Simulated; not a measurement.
# C3H3F2GaO2 at 11 levels of theory: results, times and hardware

C3H3F2GaO2 (SMILES [F][Ga-]1([F])[O]C=CC=[O+]1) has 11 atoms, and is taken here as neutral and with spin multiplicity 1. A run at the CCSD(T)/def2-SVP level (145 basis functions) needed 14 s, on 4 threads of an Intel Xeon 6975P-C (Granite Rapids). Every run below took under a minute.

Neighbour distances include: Ga–F 1.74 Å, Ga–O 1.90 Å, C–O 1.27 Å, C–C 1.39 Å. Single points, run with an electronic-structure code. Hardware for each run: 4 threads of an Intel Xeon 6975P-C (Granite Rapids).

| Method | Basis | Energy (hartree) | Correlation energy (hartree) | HOMO–LUMO gap (eV) | Dipole (D) | Wall time | Notes |
| --- | --- | --- | --- | --- | --- | --- | --- |
| LDA | def2-TZVPP (307 functions) | −2385.04256 | – | 3.42 | – | 1.4 s |  |
| BLYP-D4 | def2-TZVPP (307 functions) | −2391.47011 | – | 3.44 | – | 2.1 s |  |
| B97M-V | def2-TZVPP (307 functions) | −2390.97151 | – | 3.89 | – | 7.0 s |  |
| r²SCAN-D4 | def2-TZVPP (307 functions) | −2391.23107 | – | 3.80 | 6.02 | 3.9 s | also forces |
| HSE06-D4 | def2-TZVPP (307 functions) | −2390.69688 | – | 4.68 | – | 3.8 s |  |
| PBE0-D4 | def2-TZVPP (307 functions) | −2390.71840 | – | 5.46 | – | 3.4 s |  |
| ωB97X-V | def2-TZVPP (307 functions) | −2391.12334 | – | 9.85 | – | 7.5 s |  |
| B2PLYP | def2-TZVPP (307 functions) | −2390.79530 | – | – | – | 6.5 s | 16 frozen orbitals |
| MP2 | def2-TZVPP (307 functions) | −2389.19389 | −1.63922 | – | – | 4.9 s | 16 frozen orbitals |
| RPA@PBE | def2-TZVPP (307 functions) | −2389.92335 | −2.49308 | – | – | 7.0 s | 16 frozen orbitals |
| CCSD(T) | def2-SVP (145 functions) | −2388.11101 | −1.37247 | – | – | 14 s | 16 frozen orbitals |

With matching settings and hardware, B2PLYP/def2-TZVPP took about 4.7 times as long as LDA/def2-TZVPP, MP2/def2-TZVPP about 3.5 times and RPA@PBE/def2-TZVPP about 5.0 times. No ratio to LDA/def2-TZVPP is drawn for r²SCAN-D4/def2-TZVPP or CCSD(T)/def2-SVP, since the runs differ in settings.

The CCSD(T)/def2-SVP run was launched with `dft run in.yaml --threads 4 --pin off --events-out ev --progress --plain --max-ram 11315MiB`.

Each time is the wall time of a single run on a host shared with other jobs, which makes it rough. The program was a development build of December 2026, and later builds may differ in speed. Unless noted, its times include a search for a lower state from other starts. Results belong to these settings; their convergence is not shown here.
